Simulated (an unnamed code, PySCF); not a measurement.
# C3H6O2: results and run times by method

C3H6O2 (SMILES OCC1CO1) has 11 atoms, and is taken here as neutral and with spin multiplicity 1. A run at the CCSD(T)/def2-TZVPP level (239 basis functions) finished in 1.8 min in the unnamed code, on 4 threads of an Arm Neoverse V1.

Neighbour distances: C–O 1.41 to 1.42 Å, C–C 1.46 to 1.50 Å, O–H 0.96 Å, C–H 1.09 to 1.10 Å. Single points, run with the unnamed code. Each one ran with 4 threads of an Arm Neoverse V1.

| Method | Basis | Energy (hartree) | Correlation energy (hartree) | HOMO–LUMO gap (eV) | Dipole (D) | Wall time | Notes |
| --- | --- | --- | --- | --- | --- | --- | --- |
| PBE-D4 | def2-TZVPP (239 functions) | −268.12424 | – | 6.19 | 1.54 | 1.9 s | also forces |
| r²SCAN-D4 | def2-TZVPP (239 functions) | −268.28734 | – | 7.25 | 1.58 | 3.6 s | also forces |
| PBE0-D4 | def2-TZVPP (239 functions) | −268.13644 | – | 8.78 | – | 1.9 s |  |
| ωB97M-V | def2-TZVPP (239 functions) | −268.32982 | – | 12.68 | 1.62 | 8.0 s | also forces |
| ωB97X-V | def2-TZVPP (239 functions) | −268.35004 | – | 13.22 | – | 6.0 s |  |
| B2PLYP | def2-TZVPP (239 functions) | −268.22475 | – | – | – | 4.1 s | 5 frozen orbitals |
| MP2 | def2-QZVPP (465 functions) | −267.93359 | −1.04736 | – | – | 18 s | 5 frozen orbitals |
| CCSD(T) | def2-TZVPP (239 functions) | −267.91778 | −1.04410 | – | – | 1.8 min | 5 frozen orbitals |

At the same numerical settings on the same kind of machine, r²SCAN-D4/def2-TZVPP took about 1.9 times as long as PBE-D4/def2-TZVPP, and ωB97M-V/def2-TZVPP about 4.1 times. No ratio to PBE-D4/def2-TZVPP is drawn for the other higher levels, since the runs differ in settings.

Another geometry was used too. Neighbour distances: C–O 1.41 to 1.43 Å, C–C 1.46 to 1.50 Å, O–H 0.96 Å, C–H 1.09 to 1.10 Å. Single points, run with PySCF 2.14.0. Hardware for each run: 1 thread of an Intel Xeon at 2.5 GHz (Skylake/Cascade Lake).

| Method | Basis | Energy (hartree) | Correlation energy (hartree) | HOMO–LUMO gap (eV) | Dipole (D) | Notes |
| --- | --- | --- | --- | --- | --- | --- |
| BP86 | pcseg-1 (100 functions) | −268.27421 | – | 6.87 | 1.91 | also forces |
| HF | def2-SVP (100 functions) | −266.55790 | – | 17.09 | 2.39 | also forces |
| PBE0 | def2-SVP (100 functions) | −267.82146 | – | 9.68 | 1.89 | also forces |
| B2PLYP | pcseg-2 (234 functions) | −268.21823 | – | – | – | 5 frozen orbitals |
| CCSD(T) | 6-31G (57 functions) | −267.18201 | −0.55825 | – | – | 5 frozen orbitals |

The CCSD(T)/def2-TZVPP run was launched with `dft run in.yaml --threads 4 --pin off --events-out ev --progress --plain --max-ram 10444MiB`.

Each time is the wall time of a single run on a host shared with other jobs, which makes it rough. The times of the unnamed code are those of a development build of December 2026. Unless noted, its times include a search for a lower state from other starts. Results belong to these settings; their convergence is not shown here.
